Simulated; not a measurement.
# What HF and r²SCAN cost for C4H6Se

C4H6Se (SMILES [SeH]C1C=CC1) has 11 atoms, and is taken here as neutral and with spin multiplicity 1. A run at the r²SCAN-D4/def2-SVP level (118 basis functions) finished in 2.1 s, on 2 threads of an Intel Xeon at 2.7 GHz. Every run below took under ten seconds.

Neighbour distances: C–Se 1.99 Å, C–C 1.33 to 1.55 Å, Se–H 1.45 Å, C–H 1.07 to 1.09 Å. Single points, run with an electronic-structure code. Each run used 2 threads of an Intel Xeon at 2.7 GHz.
- r²SCAN-D4 (def2-SVP, 118 functions; no search from other starts): 2.1 s; energy −2557.01195 hartree
- HF (STO-3G, 44 functions): 0.30 s; energy −2526.59064 hartree

No ratio is drawn from the two times, since the runs differ in settings.

The r²SCAN-D4/def2-SVP run was launched with `dft run input.yaml --threads 2 --pin off --max-ram 4350MiB --events-out events.jsonl --progress --plain --runs-dir runs`.

Each time is the wall time of a single run on a shared host, where other jobs can slow it. The program was a development build of December 2026, and later builds may differ in speed. Unless noted, its times include a search for a lower state from other starts. Results belong to these settings; their convergence is not shown here.
